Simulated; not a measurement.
# C2H12OSi3: results and run times by method

C2H12OSi3 (SMILES C[SiH2]C[SiH2]O[SiH3]) has 18 atoms, and is taken here as neutral and with spin multiplicity 1. A run at the CCSD(T)/def2-SVP level (156 basis functions) finished in 9.9 s, on 4 threads of an Intel Xeon 6975P-C (Granite Rapids). Every run below took under a minute.

Neighbour distances: Si–O 1.66 to 1.67 Å, Si–C 1.87 to 1.90 Å, Si–H 1.49 to 1.50 Å, C–H 1.10 to 1.11 Å. Single points, computed with an electronic-structure code. Each one ran with 4 threads of an Intel Xeon 6975P-C (Granite Rapids).
- MP2 (def2-TZVPP, 387 functions; 18 frozen orbitals): 8.4 s; energy −1025.56855 hartree, correlation energy −0.96737 hartree
- CCSD(T) (def2-SVP, 156 functions; 18 frozen orbitals): 9.9 s; energy −1024.98320 hartree, correlation energy −0.88189 hartree

No ratio is drawn from the two times, since the runs differ in settings.

Another geometry was used too. Neighbour distances: Si–O 1.62 Å, Si–C 1.90 Å, Si–H 1.46 to 1.48 Å, C–H 1.09 Å. Single point, computed with an electronic-structure code. Settings: def2-SVP (156 functions); no search from other starts. r²SCAN-D4 took 1.1 s on 4 threads of an Intel Xeon 6975P-C (Granite Rapids). Result: energy −1026.65967 hartree.

The CCSD(T)/def2-SVP run was launched with `dft run input.yaml --threads 4 --pin off --max-ram 7830MiB --events-out events.jsonl --progress --plain --runs-dir runs`.

Each time is the wall time of a single run on a host shared with other jobs, which makes it rough. The program was a development build of December 2026, and later builds may differ in speed. Unless noted, its times include a search for a lower state from other starts. The results hold for the settings shown, and need not be converged.
